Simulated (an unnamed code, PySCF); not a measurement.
# C2H7BO3 at 12 levels of theory: results, times and hardware

C2H7BO3 (SMILES CCOB(O)O) has 13 atoms, and is taken here as neutral and with spin multiplicity 1. A run at the CCSD(T)/def2-TZVPP level (284 basis functions) needed 6.0 s in the unnamed code, on one NVIDIA H100 GPU and 2 threads of an AMD EPYC 7R13 (Zen 3).

Neighbour distances include: C–O 1.42 Å, B–O 1.36 to 1.37 Å, C–C 1.51 Å, O–H 0.96 Å. Single points, run with the unnamed code. Each run used one NVIDIA H100 GPU and 2 threads of an AMD EPYC 7R13 (Zen 3).

| Method | Basis | Energy (hartree) | Correlation energy (hartree) | HOMO–LUMO gap (eV) | Dipole (D) | Wall time | Notes |
| --- | --- | --- | --- | --- | --- | --- | --- |
| PBE-D4 | def2-TZVPP (284 functions) | −330.86430 | – | 6.64 | 0.36 | 3.0 s | also forces |
| r²SCAN-D4 | def2-TZVPP (284 functions) | −331.07748 | – | 7.69 | 0.38 | 4.5 s | also forces |
| PBE0-D4 | def2-TZVPP (284 functions) | −330.88436 | – | 9.06 | – | 3.0 s |  |
| ωB97M-V | def2-TZVPP (284 functions) | −331.13177 | – | 12.79 | 0.39 | 4.0 s | also forces |
| ωB97X-V | def2-TZVPP (284 functions) | −331.14623 | – | 13.36 | – | 3.2 s |  |
| B2PLYP | def2-TZVPP (284 functions) | −331.00934 | – | – | – | 3.1 s | 6 frozen orbitals |
| MP2 | def2-QZVPP (552 functions) | −330.65706 | −1.24203 | – | – | 6.0 s | 6 frozen orbitals |
| CCSD(T) | def2-TZVPP (284 functions) | −330.62988 | −1.23068 | – | – | 6.0 s | 6 frozen orbitals |

No ratio to PBE-D4/def2-TZVPP is drawn for the higher levels, because of different settings or a GPU on a shared host.

Another geometry was used too. Neighbour distances include: C–O 1.42 Å, B–O 1.35 to 1.38 Å, C–C 1.51 Å, O–H 0.96 Å. Single points, computed with the unnamed code. Settings: def2-TZVPP (284 functions). Each one ran with 4 threads of an Arm Neoverse V1.

| Method | Energy (hartree) | Correlation energy (hartree) | HOMO–LUMO gap (eV) | Wall time | Notes |
| --- | --- | --- | --- | --- | --- |
| BLYP-D4 | −331.16590 | – | 5.83 | 2.4 s |  |
| RPA@PBE | −331.15038 | −1.82301 | – | 6.5 s | 6 frozen orbitals |

At the same numerical settings on the same kind of machine, RPA@PBE took about 2.7 times as long as BLYP-D4.

Neighbour distances include: C–O 1.42 Å, B–O 1.36 to 1.37 Å, C–C 1.51 Å, O–H 0.96 Å. Single points, computed with PySCF 2.14.0. Settings: density fitting. Each one ran with 4 threads of an Intel Xeon Platinum 8259CL (Cascade Lake).

| Method | Basis | Energy (hartree) | Correlation energy (hartree) | HOMO–LUMO gap (eV) | Dipole (D) | Notes |
| --- | --- | --- | --- | --- | --- | --- |
| PBE-D4 | def2-TZVPP (284 functions) | −330.86482 | – | 6.74 | 0.31 |  |
| r²SCAN-D4 | def2-TZVPP (284 functions) | −331.07784 | – | 7.79 | 0.33 |  |
| B3LYP-D4 | def2-TZVPP (284 functions) | −331.27596 | – | 8.54 | 0.35 |  |
| PBE-QIDH | def2-TZVPP (284 functions) | −330.83701 | – | – | – | 6 frozen orbitals |
| MP2 | def2-TZVPP (284 functions) | −330.55414 | −1.15559 | – | – | 6 frozen orbitals |
| CCSD(T) | def2-SVP (119 functions) | −329.99579 | −0.98853 | – | – | 6 frozen orbitals |

The CCSD(T)/def2-TZVPP run was launched with `dft run in.yaml --threads 2 --pin off --events-out ev --progress --plain --max-ram 32768MiB --backend cuda --devices 0, --max-vram 18GiB`.

Times are wall-clock times, each measured once on a host shared with other jobs, which makes it rough. Other jobs may have used the GPU too. The unnamed code was a development build of December 2026, and later builds may differ in speed. Unless noted, its times include a search for a lower state from other starts. Results belong to these settings; their convergence is not shown here.
